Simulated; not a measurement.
# Timings for C6H7FN: HF and r²SCAN

C6H7FN (SMILES C[n+]1cccc(F)c1) has 15 atoms, and is taken here with a charge of +1 and with spin multiplicity 1. A run at the r²SCAN-D4/def2-SVP level (147 basis functions) finished in 1.8 s, on 4 threads of an Arm Neoverse V1. Every run below took under ten seconds.

Neighbour distances: C–F 1.32 Å, C–N 1.34 to 1.45 Å, C–C 1.38 to 1.39 Å, C–H 1.08 to 1.09 Å. Single points, computed with an electronic-structure code. Each run used 4 threads of an Arm Neoverse V1.
- r²SCAN-D4 (def2-SVP, 147 functions; no search from other starts): 1.8 s; energy −386.69791 hartree
- HF (STO-3G, 47 functions): 0.20 s; energy −380.10982 hartree

No ratio is drawn from the two times, since the runs differ in settings.

The r²SCAN-D4/def2-SVP run was launched with `dft run input.yaml --threads 4 --pin off --max-ram 7830MiB --events-out events.jsonl --progress --plain --runs-dir runs`.

Times are wall-clock times, each measured once on a host shared with other jobs, which makes it rough. The program was a development build of December 2026, and later builds may differ in speed. Unless noted, its times include a search for a lower state from other starts. The results hold for the settings shown, and need not be converged.
